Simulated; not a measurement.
Timings for CdGe62: PBEsol and r²SCAN

The system is a supercell of composition CdGe62 with a charge of −1 per cell. A run at the r²SCAN level (63 atoms, 2×2×2 shifted k mesh) took 2.2 min, on 8 threads of an Intel Xeon Platinum 8375C (Ice Lake).

Starting cell: 63 atoms, edges of 11.351 Å, angles of 90°, 23.22 Å³ per atom. Relaxation of the atoms, computed with an electronic-structure code. Further output: field gradients. Settings: plane waves to 420 eV with PAW; a 2×2×2 shifted k mesh; no spin polarisation. PBEsol took 7.4 min on 8 threads of an Intel Xeon Platinum 8375C (Ice Lake). Result: no gap.

Cell: 63 atoms, edges of 11.351 Å, angles of 90°, 23.22 Å³ per atom. Its atoms' positions may differ from those above. Single point with forces and field gradients, computed with an electronic-structure code. Settings: plane waves to 500 eV with PAW; a 2×2×2 shifted k mesh; no spin polarisation. r²SCAN took 2.2 min on 8 threads of an Intel Xeon Platinum 8375C (Ice Lake). Result: no gap, largest force 0.206 eV/Å.

The r²SCAN run was launched with:
    dft run input.yaml --threads 8 --pin off --max-ram 24576MiB --backend cpu --events-out ev --progress --plain --runs-dir out

Times are wall-clock times, each measured once on a shared host, where other jobs can slow it. The program was a development build of December 2026, and later builds may differ in speed. Results belong to these settings; their convergence is not shown here.
